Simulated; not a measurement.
# C6H3NO: results and run times by method

C6H3NO (SMILES C#CC1=C(C#N)OC1) has 11 atoms, and is taken here as neutral and with spin multiplicity 1. A run at the r²SCAN-D4/def2-SVP level (127 basis functions) finished in 1.9 s, on 2 threads of an Intel Xeon at 2.7 GHz. Every run below took under ten seconds.

Neighbour distances: C–O 1.38 to 1.44 Å, C–N 1.15 Å, C–C 1.20 to 1.51 Å, C–H 1.05 to 1.09 Å. Single points, computed with an electronic-structure code. Each run used 2 threads of an Intel Xeon at 2.7 GHz.
- r²SCAN-D4 (def2-SVP, 127 functions; no search from other starts): 1.9 s; energy −359.78272 hartree
- HF (STO-3G, 43 functions): 0.45 s; energy −353.57552 hartree

No cost ratio is given, since the runs differ in settings.

The r²SCAN-D4/def2-SVP run was launched with `dft run input.yaml --threads 2 --pin off --max-ram 4350MiB --events-out events.jsonl --progress --plain --runs-dir runs`.

Times are wall-clock times, each measured once on a shared host, where other jobs can slow it. The program was a development build of December 2026, and later builds may differ in speed. Unless noted, its times include a search for a lower state from other starts. Results belong to these settings; their convergence is not shown here.
